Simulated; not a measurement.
# How long does CCSD(T) take for SnH3O?

SnH3O has 5 atoms, and is taken here with a charge of +1 and with spin multiplicity 1. A run at the CCSD(T)/def2-TZVP level (99 basis functions) took 14 s, on 1 thread of an AMD EPYC 9R45 (Zen 5). Every run below took under five minutes.

Neighbour distances: Sn–O 1.98 Å, Sn–H 1.72 to 1.73 Å, O–H 0.96 Å. Single points, computed with an electronic-structure code.

| Method | Basis | Energy (hartree) | Correlation energy (hartree) | Wall time | Hardware | Notes |
| --- | --- | --- | --- | --- | --- | --- |
| BLYP | STO-3G (35 functions) | −6040.88701 | – | 1.6 s | 1 thread, Arm Neoverse V2 |  |
| PBE | STO-3G (35 functions) | −6040.35749 | – | 1.6 s | 1 thread, Arm Neoverse V2 |  |
| r²SCAN | STO-3G (35 functions) | −6041.20705 | – | 4.5 s | 1 thread, Arm Neoverse V2 |  |
| HF | STO-3G (35 functions) | −6038.64385 | – | 0.46 s | 1 thread, Arm Neoverse V2 |  |
| B3LYP | STO-3G (35 functions) | −6041.04057 | – | 1.8 s | 1 thread, Arm Neoverse V2 |  |
| PBE0 | STO-3G (35 functions) | −6040.69199 | – | 1.7 s | 1 thread, Arm Neoverse V2 |  |
| ωB97M-V | STO-3G (35 functions) | −6041.14845 | – | 20 s | 1 thread, Arm Neoverse V2 |  |
| B2PLYP | STO-3G (35 functions) | −6040.47693 | – | 2.5 s | 1 thread, Arm Neoverse V2 | 19 frozen orbitals |
| MP2 | STO-3G (35 functions) | −6038.73986 | −0.09601 | 0.56 s | 1 thread, Arm Neoverse V2 | 19 frozen orbitals |
| RPA@PBE | STO-3G (35 functions) | −6038.84097 | −0.22758 | 2.5 s | 1 thread, Arm Neoverse V2 | 19 frozen orbitals |
| CCSD(T) | STO-3G (35 functions) | −6038.78175 | −0.13790 | 0.60 s | 1 thread, Arm Neoverse V2 | 19 frozen orbitals |
| CCSD(T) | def2-TZVP (99 functions) | −290.23981 | −0.57426 | 14 s | 1 thread, AMD EPYC 9R45 (Zen 5) | 5 frozen orbitals; core potential |
| CCSDT | STO-3G (35 functions) | −6038.78244 | −0.13859 | 0.96 s | 1 thread, Arm Neoverse V2 | 19 frozen orbitals |
| CCSDT(Q) | STO-3G (35 functions) | −6038.78275 | −0.13890 | 1.1 s | 1 thread, Arm Neoverse V2 | 19 frozen orbitals |
| CCSDTQ | STO-3G (35 functions) | −6038.78202 | −0.13817 | 25 s | 1 thread, Arm Neoverse V2 | 19 frozen orbitals |
| full CI | STO-3G (35 functions) | −6038.78192 | – | 1.8 min | 1 thread, Arm Neoverse V2 | 19 frozen orbitals |

On like hardware and at like settings, B2PLYP/STO-3G took about 1.6 times as long as PBE/STO-3G, RPA@PBE/STO-3G about 1.5 times and full CI/STO-3G about 65 times. No ratio to PBE/STO-3G is drawn for some of the others, because of different hardware or settings or a very short run. CCSDTQ/STO-3G lies 0.27 millihartree below CCSD(T)/STO-3G. The T1 diagnostic reaches 0.048, so coupled cluster is less dependable here than usual.

Neighbour distances at the start: Sn–O 1.88 Å, Sn–H 1.69 to 1.74 Å, O–H 0.97 Å. Geometry optimisations, computed with an electronic-structure code. Settings: core potential.

| Method | Basis | Energy (hartree) | Wall time | Hardware | Notes |
| --- | --- | --- | --- | --- | --- |
| r²SCAN | def2-SVP (55 functions) | −290.98476 | 21 s | 1 thread, Arm Neoverse V2 | unrestricted |
| PBE0-D4 | def2-TZVP (99 functions) | −290.97818 | 11 s | 2 threads, Arm Neoverse V2 |  |

No ratio is drawn from the two times, since the runs differ in hardware and settings.

The CCSD(T)/def2-TZVP run was launched with `dft run run.yaml --threads 1 --pin off --max-ram 2610MiB --events-out events.jsonl --progress --plain --runs-dir runs`.

Each time is the wall time of a single run on a shared host, where other jobs can slow it. The program was a development build of December 2026, and later builds may differ in speed. Unless noted, its times include a search for a lower state from other starts. The results hold for the settings shown, and need not be converged.
